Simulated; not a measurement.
# What PBEsol and HSE06 cost for Zn15GeSi16P32

The system is a supercell of composition Zn15GeSi16P32 with a charge of +1 per cell. A run at the HSE06 level (64 atoms, 1×1×1 shifted k mesh) needed 54 s, on one NVIDIA GB300 GPU and 8 threads of an Arm Neoverse V2.

Cell: 64 atoms, edges of 10.705, 10.705 and 10.445 Å, angles of 90°, 18.70 Å³ per atom. Single point with forces, populations and analysis of states, computed with an electronic-structure code. Settings: plane waves to 420 eV with PAW; a 1×1×1 shifted k mesh; spin-polarised; symmetry off. HSE06 took 54 s on one NVIDIA GB300 GPU and 8 threads of an Arm Neoverse V2. Result: largest force 0.352 eV/Å.

At one k point in this cell, the results of HSE06 may be off.

Starting cell: 64 atoms, edges of 10.705, 10.705 and 10.445 Å, angles of 90°, 18.70 Å³ per atom. Its atoms' positions may differ from those above. Relaxation of the atoms, computed with an electronic-structure code. Further output: populations. Settings: plane waves to 420 eV with PAW; a 1×1×1 shifted k mesh; spin-polarised; symmetry off. PBEsol took 9.7 s on one NVIDIA GB300 GPU and 8 threads of an Arm Neoverse V2. Result: gap 0.18 eV, net moment 1.00 μB.

The HSE06 run was launched with `dft run in.yaml --threads 8 --pin off --max-ram 118750MiB --runs-dir r --events-out ev --progress --plain --backend cuda --devices 0,`.

Each time is the wall time of a single run on a host shared with other jobs, which makes it rough. Other jobs may have used the GPU too. The times of the program are those of a development build of December 2026. With spin, its times can include a search for a lower state. Gaps lie between the cell's highest filled and lowest empty level on the k mesh. Results belong to these settings; their convergence is not shown here.
